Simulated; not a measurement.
How long does r²SCAN take for K3FeO2?

The system is a periodic cell of composition K3FeO2. A run at the r²SCAN level (24 atoms, 5×5×2 k mesh) took 39 s, on 6 threads of an AMD EPYC 9R45 (Zen 5).

Cell: 24 atoms, space group P4_12_12, edges of 6.041, 6.041 and 14.068 Å, angles of 90°, 21.39 Å³ per atom. Single points with forces and stress, computed with an electronic-structure code.

Method  Basis                         k mesh  Gap (eV)  Pressure (GPa)  Largest force (eV/Å)  Net moment (μB)  Wall time  Hardware                          Notes
PBE     PAW, 420 eV                   4×4×2   0.96      2.2             0.189                 12.00            5.9 min    4 threads, Arm Neoverse V2        spin-polarised; also populations
r²SCAN  PAW (an earlier set), 500 eV  5×5×2   none      −2.0            1.626                 –                39 s       6 threads, AMD EPYC 9R45 (Zen 5)  no spin polarisation; also fields on a grid

No cost ratio is given, since the runs differ in hardware and settings.

The r²SCAN run was launched with:
    dft run input.yaml --threads 6 --pin off --max-ram 14336MiB --backend cpu --events-out ev --progress --plain --runs-dir out

Each time is the wall time of a single run on a host shared with other jobs, which makes it rough. The program was a development build of December 2026, and later builds may differ in speed. With spin, its times can include a search for a lower state. Gaps are read on the k mesh, which can miss the band edges. Some runs may not have reached the lowest state. Results belong to these settings; their convergence is not shown here.
